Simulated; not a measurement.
# Si7F2 at 3 levels of theory: results, times and hardware

Si7F2 has 9 atoms, and is taken here with a charge of −1 and with spin multiplicity 2. A run at the PBE0-D4/def2-SVP level (154 basis functions) needed 13 s, on 4 threads of an AMD EPYC 7B13 (Zen 3).

Neighbour distances: Si–Si 2.32 to 2.59 Å, Si–F 1.64 Å. Single points, run with an electronic-structure code. Settings: def2-SVP (154 functions); unrestricted; no search from other starts. Each run used 4 threads of an AMD EPYC 7B13 (Zen 3).

| Method | Energy (hartree) | Wall time | Notes |
| --- | --- | --- | --- |
| BLYP-D4 | −2225.47903 | 5.0 s | started from an earlier run |
| PBE-D4 | −2224.32448 | 5.5 s | started from an earlier run |
| PBE0-D4 | −2224.48154 | 13 s |  |

No ratio to PBE-D4 is drawn for PBE0-D4, since the runs differ in settings. The highest filled level lies above zero in at least one run, where the extra charge is then held only by the finite basis.

The PBE0-D4 run was launched with `dft run in.yaml --threads 4 --pin off --events-out ev --progress --plain --max-ram 4787MiB`.

Each time is the wall time of a single run on a host shared with other jobs, which makes it rough. The times of the program are those of a development build of December 2026. The results hold for the settings shown, and need not be converged.
